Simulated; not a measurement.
# The cost of calculations on CH2BSSi

CH2BSSi (SMILES [SiH+]=C1BS1) has 6 atoms, and is taken here with a charge of +1 and with spin multiplicity 1. A run at the r²SCAN-D4/def2-SVP level (74 basis functions) finished in 1.7 s, on 1 thread of an Arm Neoverse V2. Every run below took under ten seconds.

Neighbour distances include: C–S 1.82 Å, B–S 1.73 Å, Si–C 1.76 Å, B–C 1.52 Å. Single points, computed with an electronic-structure code. Each run used 1 thread of an Arm Neoverse V2.

| Method | Basis | Energy (hartree) | Wall time | Notes |
| --- | --- | --- | --- | --- |
| r²SCAN-D4 | def2-SVP (74 functions) | −751.07912 | 1.7 s | no search from other starts |
| HF | STO-3G (30 functions) | −741.39059 | 0.14 s |  |

No cost ratio is given, since the runs differ in settings.

The r²SCAN-D4/def2-SVP run was launched with `dft run input.yaml --threads 1 --pin off --max-ram 2610MiB --events-out events.jsonl --progress --plain --runs-dir runs`.

Each time is the wall time of a single run on a host shared with other jobs, which makes it rough. The times of the program are those of a development build of December 2026. Unless noted, its times include a search for a lower state from other starts. The results hold for the settings shown, and need not be converged.
